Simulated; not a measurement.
# C5H8Si at 2 levels of theory: results, times and hardware

C5H8Si (SMILES C[SiH]1C=CC=C1) has 14 atoms, and is taken here as neutral and with spin multiplicity 3, which need not be its ground state. A run at the PBE0/def2-SVPD level (188 basis functions) took 8.7 s, on 2 threads of an Intel Xeon 6975P-C (Granite Rapids).

Neighbour distances: Si–C 1.89 Å, C–C 1.35 to 1.49 Å, Si–H 1.50 Å, C–H 1.09 to 1.10 Å. Single point, run with an electronic-structure code. Settings: def2-SVPD (188 functions); unrestricted. PBE0 took 8.7 s on 2 threads of an Intel Xeon 6975P-C (Granite Rapids). Result: energy −484.12976 hartree.

Another geometry was used too. Neighbour distances: Si–C 1.89 to 1.90 Å, C–C 1.34 to 1.46 Å, Si–H 1.47 Å, C–H 1.08 to 1.09 Å. Single point, computed with an electronic-structure code. Settings: def2-SVP (128 functions); unrestricted; no search from other starts. r²SCAN-D4 took 2.7 s on 2 threads of an Intel Xeon 6975P-C (Granite Rapids). Result: energy −484.33587 hartree.

The PBE0/def2-SVPD run was launched with `dft run input.yaml --threads 2 --pin off --max-ram 5220MiB --events-out events.jsonl --progress --plain --runs-dir runs`.

Each time is the wall time of a single run on a shared host, where other jobs can slow it. The program was a development build of December 2026, and later builds may differ in speed. Unless noted, its times include a search for a lower state from other starts. The results hold for the settings shown, and need not be converged.
